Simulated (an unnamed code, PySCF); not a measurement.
C3H12AlInO3: results and run times by method

C3H12AlInO3 has 20 atoms, and is taken here as neutral and with spin multiplicity 1.

Neighbour distances include: In–Al 3.24 Å, In–O 2.29 Å, In–C 2.15 to 2.44 Å, Al–O 1.68 to 1.71 Å. The geometry comes from a search for a transition state. Single points, run with the unnamed code. Settings: def2-TZVPP; core potential. Each run used one NVIDIA H100 GPU and 4 threads of an AMD EPYC 7R13 (Zen 3).

Method     Energy (hartree)  Dipole (D)  Wall time  Notes
PBE-D4     −779.54718        1.11        2.2 s      also forces
r²SCAN-D4  −779.95365        1.17        2.6 s      also forces
B3LYP-D4   −780.21061        1.20        2.2 s      also forces
PBE0-D4    −779.58560        1.16        2.1 s      also forces
ωB97M-V    −779.87126        1.27        5.6 s      also forces
PBE-QIDH   −779.24309        –           2.7 s
MP2        −778.26296        –           1.9 s
CCSD(T)    −778.36238        –           31 s

No ratio to PBE-D4 is drawn for the higher levels, because of different settings or a GPU on a shared host.

The geometry is the same as above. Single points, computed with PySCF 2.14.0. Settings: density fitting; core potential. Hardware for each run: 4 threads of an Intel Xeon 6975P-C (Granite Rapids).

Method     Basis                       Energy (hartree)  Correlation energy (hartree)  HOMO–LUMO gap (eV)  Dipole (D)  Notes
PBE-D4     def2-TZVPP (446 functions)  −779.54739        –                             4.13                1.11
r²SCAN-D4  def2-TZVPP (446 functions)  −779.95385        –                             4.78                1.17
B3LYP-D4   def2-TZVPP (446 functions)  −780.21076        –                             5.60                1.20
PBE-QIDH   def2-TZVPP (446 functions)  −779.24299        –                             –                   –           15 frozen orbitals
MP2        def2-TZVPP (446 functions)  −778.26261        −1.67715                      –                   –           15 frozen orbitals
CCSD(T)    def2-SVP (188 functions)    −777.35754        −1.29012                      –                   –           15 frozen orbitals

The CCSD(T)/def2-SVP run was launched with:
    python input.py

Each time is the wall time of a single run on a shared host, where other jobs can slow it. Other jobs may have used the GPU too. The unnamed code was a development build of December 2026, and later builds may differ in speed. Unless noted, its times include a search for a lower state from other starts. Results belong to these settings; their convergence is not shown here.
